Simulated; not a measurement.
# Sc2Br4 at 3 levels of theory: results, times and hardware

The system is a sheet of composition Sc2Br4. A run at the r²SCAN level (6 atoms, 10×6×1 k mesh) took 2.2 min, on 4 threads of an Arm Neoverse V1. Every run below took under five minutes.

Cell: 6 atoms, edges of 3.968, 6.304 and 32.283 Å, angles of 90°. Single points with forces and stress, run with an electronic-structure code. Settings: no spin polarisation. Each run used 4 threads of an Arm Neoverse V1.
- LDA (plane waves to 420 eV with PAW; 10×6×1 mesh; also bands on a path, DOS, Bader charges and populations): 71 s; no gap, largest force 0.565 eV/Å
- PBE (plane waves to 420 eV with PAW; 4×4×1 mesh): 5.7 s; no gap, largest force 0.029 eV/Å
- r²SCAN (plane waves to 500 eV with PAW; 10×6×1 mesh; also bands on a path, DOS, Bader charges, populations and fields on a grid): 2.2 min; no gap, largest force 0.088 eV/Å

No ratio to PBE is drawn for r²SCAN, since the runs differ in settings.

The r²SCAN run was launched with `dft run input.yaml --threads 4 --pin off --max-ram 8192MiB --backend cpu --events-out ev --progress --plain --runs-dir out`.

Times are wall-clock times, each measured once on a host shared with other jobs, which makes it rough. The times of the program are those of a development build of December 2026. Results belong to these settings; their convergence is not shown here.
